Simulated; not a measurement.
# What PBE and PBE0 cost for CH7N

CH7N has 9 atoms, and is taken here as neutral and with spin multiplicity 1. A geometry optimisation at the PBE0-D4/def2-TZVP level (104 basis functions) needed 22 s, on 2 threads of an Arm Neoverse V1. Every run below took under a minute.

Neighbour distances at the start: C–N 1.46 Å, N–H 1.03 Å, C–H 1.11 to 1.12 Å. No bond of normal length joins CH5N, H and H, which come within 0.78 Å. Geometry optimisation, run with an electronic-structure code. Settings: def2-TZVP (104 functions). PBE0-D4 took 22 s on 2 threads of an Arm Neoverse V1. Result: energy −96.94961 hartree, dipole 1.67 D.

Neighbour distances at the start: C–N 1.45 Å, N–H 1.01 Å, C–H 1.09 to 1.10 Å. No bond of normal length joins CH5N, H and H, which come within 0.78 Å. Geometry optimisation, computed with an electronic-structure code. Settings: def2-SVP (63 functions). PBE-D4 took 16 s on 2 threads of an Arm Neoverse V1. Result: energy −96.81904 hartree, dipole 1.98 D.

The PBE0-D4/def2-TZVP run was launched with `dft run in.yaml --threads 2 --pin off --events-out ev --progress --plain --max-ram 5222MiB`.

Times are wall-clock times, each measured once on a shared host, where other jobs can slow it. The times of the program are those of a development build of December 2026. Unless noted, its times include a search for a lower state from other starts. The results hold for the settings shown, and need not be converged.
